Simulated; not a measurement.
# CP at 2 levels of theory: results, times and hardware

The system is a periodic cell of composition CP. A run at the r²SCAN level (4 atoms, 12×12×12 k mesh) needed 16 s, on 1 thread of an Intel Xeon 6975P-C (Granite Rapids). Every run below took under a minute.

Starting cell: 2 atoms, edges of 3.568 Å, angles of 60°, 16.05 Å³ per atom. Relaxation of cell and atoms, computed with an electronic-structure code. Settings: plane waves to 420 eV with PAW; a 7×7×7 k mesh; no spin polarisation. PBE took 12 s on 1 thread of an Intel Xeon 6975P-C (Granite Rapids). Result: relaxed volume 11.86 Å³/atom, no gap.

Another cell: 4 atoms, space group R3m, edges of 8.243 Å, angles of 20.2°, 14.65 Å³ per atom. Single point with forces and stress, run with an electronic-structure code. Settings: plane waves to 500 eV with PAW; a 12×12×12 k mesh; no spin polarisation. r²SCAN took 16 s on 1 thread of an Intel Xeon 6975P-C (Granite Rapids). Result: gap 2.09 eV, pressure −1.7 GPa, largest force 0.303 eV/Å.

The r²SCAN run was launched with `dft run input.yaml --threads 1 --pin off --max-ram 2560MiB --backend cpu --events-out ev --progress --plain --runs-dir out`.

Each time is the wall time of a single run on a host shared with other jobs, which makes it rough. The program was a development build of December 2026, and later builds may differ in speed. Gaps are read on the k mesh, which can miss the band edges. Results belong to these settings; their convergence is not shown here.
